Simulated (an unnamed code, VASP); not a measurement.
# BaAgO2: results and run times by method

The system is a crystal of composition BaAgO2. A run at the r²SCAN+U level (4 atoms, 10×10×12 k mesh) needed 11 min in VASP, with 1 MPI rank on an AMD EPYC 7R13 (Zen 3).

Starting cell: 4 atoms, space group P4/mmm, edges of 4.281, 4.281 and 3.702 Å, angles of 90°, 16.96 Å³ per atom. Relaxation of cell and atoms, run with the unnamed code. Settings: plane waves to 420 eV with PAW; a 12×12×12 k mesh; no spin polarisation; PBE. Result: relaxed volume 17.20 Å³/atom, no gap.

Another cell: 4 atoms, space group P4/mmm, edges of 4.273, 4.273 and 3.668 Å, angles of 90°, 16.74 Å³ per atom. Single point with forces and stress, run with VASP 6.6.1. Settings: plane waves to 660 eV with PAW (Ag, Ba_sv, O); a 10×10×12 k mesh; no spin polarisation. r²SCAN+U (U = 4 eV on Ag) took 11 min with 1 MPI rank on an AMD EPYC 7R13 (Zen 3). Result: no gap, pressure 0.7 GPa.

The time of r²SCAN+U includes a first step with PBE, which took 2.8 min.

Each step of the r²SCAN+U run was launched with `mpirun -np 1 vasp_std > vasp.out`.

Times are wall-clock times, each measured once on a host shared with other jobs, which makes it rough. Results belong to these settings; their convergence is not shown here.
